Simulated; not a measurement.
C2H4ClNSi: results and run times by method

C2H4ClNSi (SMILES C=C1N[SiH]1Cl) has 9 atoms, and is taken here as neutral and with spin multiplicity 3, which need not be its ground state. A run at the CCSD(T)/cc-pVDZ level (98 basis functions) finished in 2.7 min, on 1 thread of an Arm Neoverse V2.

Neighbour distances include: Si–Cl 2.04 Å, Si–N 1.69 Å, Si–C 1.80 Å, C–N 1.41 Å. Single points, computed with an electronic-structure code. Settings: cc-pVDZ (98 functions); unrestricted. Hardware for each run: 1 thread of an Arm Neoverse V2.

Method   Energy (hartree)  Correlation energy (hartree)  Wall time  Notes
PBE      −882.40152        –                             19 s
revPBE   −882.72643        –                             18 s
r²SCAN   −882.78249        –                             42 s
HF       −880.81433        –                             7.5 s
B3LYP    −882.93676        –                             26 s
PBE0     −882.48294        –                             26 s
ωB97M-V  −882.80590        –                             3.7 min
MP2      −881.42979        −0.61547                      8.1 s      13 frozen orbitals
CCSD(T)  −881.50302        −0.68869                      2.7 min    13 frozen orbitals

No ratio to PBE is drawn for the higher levels, because of different settings or searches for a lower state. MP2 gives 89 % of the correlation energy of CCSD(T).

The CCSD(T) run was launched with:
    dft run input.yaml --threads 1 --pin off --max-ram 2610MiB --events-out events.jsonl --progress --plain --runs-dir runs

Times are wall-clock times, each measured once on a host shared with other jobs, which makes it rough. The program was a development build of December 2026, and later builds may differ in speed. Unless noted, its times include a search for a lower state from other starts. The results hold for the settings shown, and need not be converged.
